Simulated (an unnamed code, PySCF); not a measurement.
# C2H3Cl2 at 6 levels of theory: results, times and hardware

C2H3Cl2 (SMILES C[C](Cl)Cl) has 7 atoms, and is taken here as neutral and with spin multiplicity 2. A run at the CCSD(T)/def2-SVP level (79 basis functions) needed 5.4 s in the unnamed code, on 2 threads of an Intel Xeon Platinum 8375C (Ice Lake).

Neighbour distances: C–Cl 1.74 Å, C–C 1.49 Å, C–H 1.09 to 1.10 Å. Single points, run with the unnamed code. Settings: unrestricted. Each run used 2 threads of an Intel Xeon Platinum 8375C (Ice Lake).
- PBE0 (def2-TZVPD, 193 functions; also forces): 5.7 s; energy −998.02735 hartree, dipole 1.70 D
- MP2 (def2-TZVPP, 188 functions; 12 frozen orbitals): 3.0 s; energy −997.18515 hartree, correlation energy −0.69274 hartree
- CCSD(T) (def2-SVP, 79 functions; 12 frozen orbitals): 5.4 s; energy −996.67481 hartree, correlation energy −0.58918 hartree

No ratio to PBE0/def2-TZVPD is drawn for MP2/def2-TZVPP or CCSD(T)/def2-SVP, since the runs differ in settings.

Another geometry was used too. Neighbour distances: C–Cl 1.72 Å, C–C 1.48 Å, C–H 1.10 to 1.11 Å. Single points, run with PySCF 2.14.0 (with in-house routines). Settings: unrestricted; density fitting. Each one ran with 1 thread of an Arm Neoverse V1.
- PBE-D3(BJ) (ma-def2-SVP, 95 functions): energy −997.55529 hartree, dipole 1.61 D
- M06-2X (def2-TZVP, 154 functions): energy −998.34968 hartree, dipole 1.62 D

Another geometry was used too. Neighbour distances: C–Cl 1.71 Å, C–C 1.48 Å, C–H 1.09 to 1.10 Å. Single point, run with the unnamed code. Settings: def2-SVP (79 functions); unrestricted; no search from other starts. r²SCAN-D4 took 1.5 s on 2 threads of an Intel Xeon Platinum 8375C (Ice Lake). Result: energy −997.91424 hartree.

The CCSD(T)/def2-SVP run was launched with `dft run input.yaml --threads 2 --pin off --max-ram 4350MiB --events-out events.jsonl --progress --plain --runs-dir runs`.

Times are wall-clock times, each measured once on a shared host, where other jobs can slow it. The times of the unnamed code are those of a development build of December 2026. Unless noted, its times include a search for a lower state from other starts. The results hold for the settings shown, and need not be converged.
